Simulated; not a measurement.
# NbNHCl2F: results and run times by method

NbNHCl2F (SMILES [NH]=[Nb]([F])([Cl])[Cl]) has 6 atoms, and is taken here as neutral and with spin multiplicity 3, which need not be its ground state. A run at the CCSD(T)/def2-SVP level (100 basis functions) finished in 11 min, on 1 thread of an Arm Neoverse V2.

Neighbour distances: Nb–Cl 2.29 Å, Nb–F 1.86 Å, Nb–N 1.73 Å, N–H 1.01 Å. Single points, run with an electronic-structure code. Settings: def2-SVP (100 functions); unrestricted; core potential. Each run used 1 thread of an Arm Neoverse V2.

| Method | Energy (hartree) | Correlation energy (hartree) | Wall time | Notes |
| --- | --- | --- | --- | --- |
| BLYP | −1132.20148 | – | 89 s |  |
| PBE | −1131.74510 | – | 92 s |  |
| r²SCAN | −1132.15939 | – | 8.2 min |  |
| HF | −1129.53262 | – | 59 s |  |
| MP2 | −1130.39320 | −0.86058 | 63 s | 12 frozen orbitals |
| CCSD(T) | −1130.45290 | −0.92028 | 11 min | 12 frozen orbitals |

No ratio to PBE is drawn for r²SCAN, MP2 or CCSD(T), because of different settings or searches for a lower state. MP2 gives 94 % of the correlation energy of CCSD(T).

The CCSD(T) run was launched with `dft run input.yaml --threads 1 --pin off --max-ram 2610MiB --events-out events.jsonl --progress --plain --runs-dir runs`.

Each time is the wall time of a single run on a shared host, where other jobs can slow it. The times of the program are those of a development build of December 2026. Unless noted, its times include a search for a lower state from other starts. Results belong to these settings; their convergence is not shown here.
